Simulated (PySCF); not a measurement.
# C9H21ClSe2Si: results and run times by method

C9H21ClSe2Si (SMILES CCCC[Se][Si](C)(Cl)[Se]CCCC) has 34 atoms, and is taken here as neutral and with spin multiplicity 1. An NMR calculation at the PBE0/pcSseg-2 level (830 basis functions) took 1.7 min in PySCF, on 4 threads of an Arm Neoverse V1. Every run below took under five minutes.

Neighbour distances include: Si–Se 2.27 to 2.28 Å, C–Se 1.97 Å, Si–Cl 2.08 Å, Si–C 1.86 Å. NMR calculations, computed with PySCF 2.14.0 (with in-house routines). Settings: pcSseg-2 (830 functions); density fitting. Hardware for each run: 4 threads of an Arm Neoverse V1.
- KT3: 40 s; mean C shielding 151.4 ppm, mean H shielding 29.88 ppm, HOMO–LUMO gap 4.25 eV
- PBE0: 1.7 min; mean C shielding 155.5 ppm, mean H shielding 29.83 ppm, HOMO–LUMO gap 6.17 eV

No ratio is drawn from the two times, since the runs differ in settings.

Times are wall-clock times, each measured once on a shared host, where other jobs can slow it. The results hold for the settings shown, and need not be converged.
